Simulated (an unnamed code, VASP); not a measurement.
# Zn6Ga6As6S6 at 3 levels of theory: results, times and hardware

The system is an interface cell of composition Zn6Ga6As6S6. A run at the HSE06 level (24 atoms, 6×4×1 k mesh) took 6.3 min in the unnamed code, on 6 threads of an Intel Xeon Platinum 8259CL (Cascade Lake).

Cell: 24 atoms, edges of 3.999, 6.556 and 19.878 Å, angles of 90°. Single points with fields on a grid, run with the unnamed code. Settings: no spin polarisation. Each run used 6 threads of an Intel Xeon Platinum 8259CL (Cascade Lake).

| Method | Basis | k mesh | Gap (eV) | Largest force (eV/Å) | Wall time | Notes |
| --- | --- | --- | --- | --- | --- | --- |
| r²SCAN | PAW (an earlier set), 500 eV | 6×4×2 | 1.11 | 0.079 | 87 s | also forces |
| HSE06 | PAW (an earlier set), 420 eV | 6×4×1 | 1.51 | – | 6.3 min |  |

No cost ratio is given, since the runs differ in settings.

The cell is the same as above. Single point with forces, stress and fields on a grid, run with VASP 6.6.1. Settings: plane waves to 400 eV with PAW (As, Ga_d, S, Zn); a 6×4×2 k mesh; no spin polarisation. PBEsol result: gap 0.54 eV, largest force 0.016 eV/Å.

The HSE06 run was launched with `dft run input.yaml --threads 6 --pin off --max-ram 17408MiB --backend cpu --events-out ev --progress --plain --runs-dir out`.

Each time is the wall time of a single run on a host shared with other jobs, which makes it rough. The unnamed code was a development build of December 2026, and later builds may differ in speed. Gaps lie between the cell's highest filled and lowest empty level on the k mesh. Results belong to these settings; their convergence is not shown here.
